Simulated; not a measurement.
LiMg2 at 2 levels of theory: results, times and hardware

The system is a crystal of composition LiMg2. A relaxation of cell and atoms at the r²SCAN level (6 atoms, 8×8×8 k mesh) took 6.7 min, on 1 thread of an Intel Xeon Platinum 8259CL (Cascade Lake). Every run below took under ten minutes.

Starting cell: 6 atoms, space group Cmcm, edges of 5.401, 5.401 and 5.052 Å, angles of 90°, 90° and 59.6°, 21.19 Å³ per atom. Relaxations of cell and atoms, run with an electronic-structure code. Settings: an 8×8×8 k mesh; no spin polarisation.

Method  Basis        Relaxed volume (Å³/atom)  Gap (eV)  Wall time  Hardware
PBE     PAW, 420 eV  20.88                     none      4.4 min    1 thread, Arm Neoverse V1
r²SCAN  PAW, 500 eV  20.75                     none      6.7 min    1 thread, Intel Xeon Platinum 8259CL (Cascade Lake)

No cost ratio is given, since the runs differ in hardware and settings.

The r²SCAN run was launched with:
    dft run input.yaml --threads 1 --pin off --max-ram 3072MiB --backend cpu --events-out ev --progress --plain --runs-dir out

Times are wall-clock times, each measured once on a host shared with other jobs, which makes it rough. The program was a development build of December 2026, and later builds may differ in speed. The results hold for the settings shown, and need not be converged.
